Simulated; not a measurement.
# The cost of calculations on C2H3FO

C2H3FO (SMILES OC=CF) has 7 atoms, and is taken here as neutral and with spin multiplicity 1. A run at the CCSD(T)/def2-TZVPP level (166 basis functions) finished in 40 s, on 2 threads of an Arm Neoverse V1.

Neighbour distances include: C–F 1.35 Å, C–O 1.35 Å, C–C 1.32 Å, O–H 0.96 Å. Single points, computed with an electronic-structure code. Each run used 2 threads of an Arm Neoverse V1.

| Method | Basis | Energy (hartree) | Correlation energy (hartree) | HOMO–LUMO gap (eV) | Dipole (D) | Wall time | Notes |
| --- | --- | --- | --- | --- | --- | --- | --- |
| LDA | def2-TZVPP (166 functions) | −251.26697 | – | 5.29 | – | 0.90 s |  |
| BLYP-D4 | def2-TZVPP (166 functions) | −253.11540 | – | 5.32 | – | 1.7 s |  |
| B97M-V | def2-TZVPP (166 functions) | −253.09587 | – | 5.95 | – | 7.0 s |  |
| r²SCAN-D4 | def2-TZVPP (166 functions) | −253.03101 | – | 5.83 | 0.62 | 3.7 s | also forces |
| HSE06-D4 | def2-TZVPP (166 functions) | −252.87689 | – | 6.88 | – | 2.1 s |  |
| PBE0-D4 | def2-TZVPP (166 functions) | −252.88871 | – | 7.67 | – | 1.9 s |  |
| r²SCAN0-D4 | def2-TZVPP (166 functions) | −252.99511 | – | 7.99 | – | 3.7 s |  |
| PBE-QIDH | def2-TZVPP (166 functions) | −252.84757 | – | – | – | 3.4 s | 4 frozen orbitals |
| MP2 | def2-QZVPP (318 functions) | −252.73443 | −0.86979 | – | – | 12 s | 4 frozen orbitals |
| RPA@PBE | def2-TZVPP (166 functions) | −253.05600 | −1.24966 | – | – | 3.5 s | 4 frozen orbitals |
| CCSD(T) | def2-TZVPP (166 functions) | −252.70613 | −0.85318 | – | – | 40 s | 4 frozen orbitals |

With matching settings and hardware, PBE-QIDH/def2-TZVPP took about 2.0 times as long as BLYP-D4/def2-TZVPP, RPA@PBE/def2-TZVPP about 2.1 times and CCSD(T)/def2-TZVPP about 24 times. No ratio to BLYP-D4/def2-TZVPP is drawn for r²SCAN-D4/def2-TZVPP or MP2/def2-QZVPP, since the runs differ in settings.

The CCSD(T)/def2-TZVPP run was launched with `dft run in.yaml --threads 2 --pin off --events-out ev --progress --plain --max-ram 4352MiB`.

Each time is the wall time of a single run on a shared host, where other jobs can slow it. The times of the program are those of a development build of December 2026. Unless noted, its times include a search for a lower state from other starts. The results hold for the settings shown, and need not be converged.
